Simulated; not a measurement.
# Timings for Ga16As15H: PBE, HSE06 and more

The system is a supercell of composition Ga16As15H with a charge of +1 per cell. A run at the HSE06 level (32 atoms, 1×1×1 shifted k mesh) took 77 s, on one NVIDIA H100 GPU and 2 threads of an AMD EPYC 7R13 (Zen 3), building on an earlier run.

Cell: 32 atoms, edges of 9.812 Å, angles of 109.5°, 22.72 Å³ per atom. Single points with forces, computed with an electronic-structure code. Settings: a 1×1×1 shifted k mesh; spin-polarised; total moment held. Each run used one NVIDIA H100 GPU and 2 threads of an AMD EPYC 7R13 (Zen 3).
- LDA (plane waves to 420 eV with PAW (an earlier set)): 6.5 s; gap 0.15 eV, largest force 0.241 eV/Å, net moment 1.00 μB
- PBE (plane waves to 550 eV with PAW (an earlier set)): 4.5 s; gap 0.25 eV, largest force 0.008 eV/Å, net moment 1.00 μB
- r²SCAN (plane waves to 500 eV with PAW (an earlier set)): 4.7 s; gap 0.48 eV, largest force 0.257 eV/Å, net moment 1.00 μB
- HSE06 (plane waves to 420 eV with PAW (an earlier set); started from an earlier run; also populations, field gradients and analysis of states): 77 s; largest force 0.252 eV/Å

No ratio to PBE is drawn for r²SCAN or HSE06, since the runs differ in settings. At one k point in this cell, the results of HSE06 may be off.

Times are wall-clock times, each measured once on a shared host, where other jobs can slow it. Other jobs may have used the GPU too. The times of the program are those of a development build of December 2026. With spin, its times can include a search for a lower state. Gaps lie between the cell's highest filled and lowest empty level on the k mesh. The 1×1×1 mesh is coarse, and a denser one would cost more. Results belong to these settings; their convergence is not shown here.
